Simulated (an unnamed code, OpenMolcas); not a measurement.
# C3H2F4 at 10 levels of theory: results, times and hardware

C3H2F4 (SMILES C=C(F)C(F)(F)F) has 9 atoms, and is taken here as neutral and with spin multiplicity 3, which need not be its ground state. A run at the CCSD(T)/def2-SVP level (108 basis functions) needed 6.6 min in the unnamed code, on 1 thread of an Arm Neoverse V2. Every run below took under ten minutes.

Neighbour distances: C–F 1.33 to 1.34 Å, C–C 1.32 to 1.51 Å, C–H 1.08 Å. Single points, run with the unnamed code. Settings: def2-SVP (108 functions); unrestricted. Each one ran with 1 thread of an Arm Neoverse V2.

| Method | Energy (hartree) | Correlation energy (hartree) | Wall time | Notes |
| --- | --- | --- | --- | --- |
| BLYP | −514.22806 | – | 14 s |  |
| PBE | −513.79671 | – | 15 s |  |
| r²SCAN | −514.08711 | – | 30 s |  |
| HF | −511.96074 | – | 5.7 s |  |
| B3LYP | −514.30834 | – | 18 s |  |
| PBE0 | −513.80704 | – | 18 s |  |
| ωB97M-V | −514.16619 | – | 2.4 min |  |
| B2PLYP | −513.88941 | – | 22 s | 7 frozen orbitals |
| MP2 | −513.03402 | −1.07328 | 7.5 s | 7 frozen orbitals |
| CCSD(T) | −513.09487 | −1.13413 | 6.6 min | 7 frozen orbitals |

No ratio to PBE is drawn for the higher levels, because of different settings or searches for a lower state. MP2 gives 95 % of the correlation energy of CCSD(T).

The geometry is the same as above. Single points, run with OpenMolcas 26.06. Settings: def2-SVP (108 functions); unrestricted. Each run used 1 thread of an AMD EPYC 7R43 (Zen 3).

| Method | Energy (hartree) | Dipole (D) |
| --- | --- | --- |
| PBE | −513.79671 | 1.96 |
| r²SCAN | −514.08711 | 2.15 |
| HF | −511.96074 | 2.59 |
| B3LYP | −514.30834 | 2.15 |

The CCSD(T) run was launched with `dft run input.yaml --threads 1 --pin off --max-ram 3480MiB --events-out events.jsonl --progress --plain --runs-dir runs`.

Each time is the wall time of a single run on a shared host, where other jobs can slow it. The times of the unnamed code are those of a development build of December 2026. Unless noted, its times include a search for a lower state from other starts. Results belong to these settings; their convergence is not shown here.
